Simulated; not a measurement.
# Zr5: results and run times by method

Zr5 has 5 atoms, and is taken here with a charge of −1 and with spin multiplicity 2. A run at the RPA@PBE/def2-TZVPD level (200 basis functions) took 26 s, on 4 threads of an Arm Neoverse V2, building on an earlier run. Every run below took under five minutes.

Neighbour distances: Zr–Zr 2.76 to 2.84 Å. Single points, run with an electronic-structure code. Settings: unrestricted; no search from other starts. Each run used 4 threads of an Arm Neoverse V2.

| Method | Basis | Energy (hartree) | Correlation energy (hartree) | Wall time | Notes |
| --- | --- | --- | --- | --- | --- |
| LDA | def2-TZVPD (200 functions) | −234.65326 | – | 7.0 s | core potential; started from an earlier run |
| PBE-D4 | def2-TZVPD (200 functions) | −235.22294 | – | 23 s | core potential; started from an earlier run; also forces |
| r²SCAN-D4 | def2-TZVPD (200 functions) | −235.19210 | – | 1.7 min | core potential; started from an earlier run |
| HF | STO-3G (135 functions) | −17515.60281 | – | 61 s |  |
| CAM-B3LYP-D4 | def2-TZVPD (200 functions) | −234.73916 | – | 55 s | core potential; started from an earlier run |
| PBE0-D4 | def2-TZVPD (200 functions) | −235.01282 | – | 50 s | core potential; started from an earlier run |
| MP2 | def2-TZVPD (200 functions) | −233.80336 | −1.49289 | 27 s | no frozen orbitals; core potential; started from an earlier run |
| RPA@PBE | def2-TZVPD (200 functions) | −234.55435 | −2.50630 | 26 s | no frozen orbitals; core potential; started from an earlier run |

No ratio to PBE-D4/def2-TZVPD is drawn for the higher levels, since the runs differ in settings. The highest filled level lies above zero in at least one run, where the extra charge is then held only by the finite basis. ⟨S²⟩ of the unrestricted determinant reaches 7.50, against 0.75 for a pure spin state.

The RPA@PBE/def2-TZVPD run was launched with `dft run in.yaml --threads 4 --pin off --events-out ev --progress --plain --max-ram 4787MiB`.

Each time is the wall time of a single run on a host shared with other jobs, which makes it rough. The program was a development build of December 2026, and later builds may differ in speed. Results belong to these settings; their convergence is not shown here.
